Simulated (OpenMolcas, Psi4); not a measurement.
# How long does CCSD(T) take for CHClFNSi?

CHClFNSi (SMILES FC1=N[SiH]1Cl) has 6 atoms, and is taken here as neutral and with spin multiplicity 3, which need not be its ground state. A run at the CCSD(T)/6-31G* level (80 basis functions) finished in 3.9 min in Psi4, on 1 thread of an Intel Xeon Platinum 8259CL (Cascade Lake).

Neighbour distances include: Si–Cl 2.02 Å, Si–N 1.77 Å, Si–C 1.76 Å, C–F 1.31 Å. Single points, computed with Psi4 1.11. Settings: 6-31G* (80 functions); unrestricted.

| Method | Energy (hartree) | Correlation energy (hartree) | Dipole (D) | Wall time | Hardware | Notes |
| --- | --- | --- | --- | --- | --- | --- |
| PBE | −942.24835 | – | 1.65 | 37 s | 1 thread, Intel Xeon Platinum 8259CL (Cascade Lake) |  |
| r²SCAN | −942.64173 | – | 2.17 | 99 s | 1 thread, Intel Xeon Platinum 8259CL (Cascade Lake) | also forces |
| HF | −940.57641 | – | 2.81 | 11 s | 1 thread, Intel Xeon Platinum 8259CL (Cascade Lake) | also forces |
| HSE06 | −942.36356 | – | 2.29 | 2.2 min | 1 thread, Intel Xeon Platinum 8259CL (Cascade Lake) | also forces |
| PBE0 | −942.31346 | – | 2.30 | 43 s | 1 thread, Intel Xeon Platinum 8259CL (Cascade Lake) | also forces |
| ωB97M-V | −942.69089 | – | 2.35 | 2.1 min | 1 thread, Intel Xeon 6975P-C (Granite Rapids) |  |
| DSD-PBEP86 | −941.77945 | – | – | 17 s | 1 thread, Intel Xeon 6975P-C (Granite Rapids) | 13 frozen orbitals; density fitting for correlation |
| MP2 | −941.19290 | −0.61649 | – | 11 s | 1 thread, Intel Xeon Platinum 8259CL (Cascade Lake) | 13 frozen orbitals |
| MP3 | −941.21817 | −0.64176 | – | 7.8 s | 1 thread, Intel Xeon 6975P-C (Granite Rapids) | 13 frozen orbitals |
| CCSD | −941.23059 | −0.65418 | – | 90 s | 1 thread, Intel Xeon Platinum 8259CL (Cascade Lake) | 13 frozen orbitals |
| CCSD(T) | −941.25141 | −0.67501 | – | 3.9 min | 1 thread, Intel Xeon Platinum 8259CL (Cascade Lake) | 13 frozen orbitals |

At the same numerical settings on the same kind of machine, CCSD took about 7.9 times as long as MP2. No ratio to MP2 is drawn for MP3 or CCSD(T), because of different hardware or possibly different loads on the hosts. MP2 gives 91 % of the correlation energy of CCSD(T).

The geometry is the same as above. Single points, run with OpenMolcas 26.06. Settings: 6-31G* (80 functions). Each run used 1 thread of an Intel Xeon Platinum 8259CL (Cascade Lake).

| Method | Energy (hartree) | Dipole (D) | Notes |
| --- | --- | --- | --- |
| PBE | −942.24835 | 1.65 | unrestricted |
| r²SCAN | −942.64182 | 2.17 | unrestricted |
| HF | −940.57641 | 2.81 | unrestricted |
| PBE0 | −942.31345 | 2.30 | unrestricted |
| CCSD(T) | −941.25143 | – | 13 frozen orbitals; restricted open-shell |

The CCSD(T) (Psi4) run was launched with `psi4 -i job.dat -o job.out -n 1`.

Times are wall-clock times, each measured once on a shared host, where other jobs can slow it. The results hold for the settings shown, and need not be converged.
